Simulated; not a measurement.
# What PBEsol and HSE06 cost for K4TaNb3O12

The system is an interface cell of composition K4TaNb3O12. A run at the HSE06 level (20 atoms, 4×4×1 k mesh) finished in 39 s, on 7 threads of an Arm Neoverse V2. Every run below took under a minute.

Cell: 20 atoms, edges of 3.985, 3.985 and 15.949 Å, angles of 90°. Single point with forces, populations and analysis of states, computed with an electronic-structure code. Settings: plane waves to 420 eV with PAW; a 4×4×1 k mesh; no spin polarisation. HSE06 took 39 s on 7 threads of an Arm Neoverse V2. Result: gap 2.85 eV, largest force 0.113 eV/Å.

Another structure of this composition, at the start: 20 atoms, edges of 3.985, 3.985 and 15.947 Å, angles of 90°. Relaxation of the atoms and part of the cell, computed with an electronic-structure code. Further output: populations. Settings: plane waves to 420 eV with PAW; a 5×5×1 k mesh; no spin polarisation. PBEsol took 7.0 s on 7 threads of an Arm Neoverse V2. Result: gap 1.60 eV.

The HSE06 run was launched with `dft run in.yaml --threads 7 --pin off --max-ram 13300MiB --runs-dir r --events-out ev --progress --plain`.

Times are wall-clock times, each measured once on a host shared with other jobs, which makes it rough. The program was a development build of December 2026, and later builds may differ in speed. Gaps lie between the cell's highest filled and lowest empty level on the k mesh. The results hold for the settings shown, and need not be converged.
